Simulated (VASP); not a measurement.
What LDA and PBE0 cost for CeC

The system is a crystal of composition CeC. A run at the PBE0 level (2 atoms, 5×5×5 k mesh) took 44 min in VASP, with 1 MPI rank on an AMD EPYC (Zen 5).

Cell: 2 atoms, space group Fm-3m, edges of 3.671 Å, angles of 60°, 17.50 Å³ per atom. Single points, computed with VASP 6.6.1. Each run used 1 MPI rank on an AMD EPYC (Zen 5).

Method  Basis                k mesh    Gap (eV)  Pressure (GPa)  Net moment (μB)  Wall time  Notes
LDA     PAW (C, Ce), 600 eV  12×12×12  none      −6.6            –                84 s       no spin polarisation; also fields on a grid
PBEsol  PAW (C, Ce), 600 eV  12×12×12  none      −4.4            –                72 s       no spin polarisation; also fields on a grid
r²SCAN  PAW (C, Ce), 800 eV  12×12×12  none      0.3             –                5.6 min    no spin polarisation
PBE0    PAW (C, Ce), 520 eV  5×5×5     none      −4.8            0.10             44 min     spin-polarised; also populations and fields on a grid

No ratio to LDA is drawn for r²SCAN or PBE0, since the runs differ in settings. The times of r²SCAN and PBE0 include a first step with PBE, which took 1.8 min and 35 s.

The starting cell is the same as above. Relaxation of cell and atoms, computed with VASP 6.6.1. Further output: populations. Settings: plane waves to 800 eV with PAW (C, Ce); a 9×9×9 k mesh; spin-polarised. r²SCAN took 14 min with 1 MPI rank on an AMD EPYC (Zen 5). Result: relaxed volume 17.52 Å³/atom, no gap.

The time of r²SCAN includes a first relaxation with PBE, which took 4.8 min.

Each step of the PBE0 run was launched with:
    mpirun -np 1 vasp_std > vasp.out

Times are wall-clock times, each measured once on a host shared with other jobs, which makes it rough. Some runs may not have reached the lowest state. Results belong to these settings; their convergence is not shown here.
